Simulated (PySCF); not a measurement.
# Timings for LiGeF4: ωB97X and PBE0

LiGeF4 has 6 atoms, and is taken here with a charge of +1 and with spin multiplicity 1. An NMR calculation at the PBE0/pcSseg-1 level (121 basis functions) took 11 s in PySCF, on 1 thread of an Intel Xeon Platinum 8259CL (Cascade Lake).

Neighbour distances: Ge–F 1.68 to 1.78 Å, Li–F 1.76 Å. NMR calculation, computed with PySCF 2.14.0 (with in-house routines). Settings: pcSseg-1 (121 functions); density fitting. PBE0 took 11 s on 1 thread of an Intel Xeon Platinum 8259CL (Cascade Lake). Result: HOMO–LUMO gap 10.29 eV.

The geometry is the same as above. Single point, run with PySCF 2.14.0 (with in-house routines). Settings: def2-TZVP (186 functions); density fitting. ωB97X-D3(BJ) took 9.8 s on 1 thread of an Intel Xeon Platinum 8259CL (Cascade Lake). Result: energy −2484.00009 hartree, HOMO–LUMO gap 14.87 eV.

Times are wall-clock times, each measured once on a host shared with other jobs, which makes it rough. The results hold for the settings shown, and need not be converged.
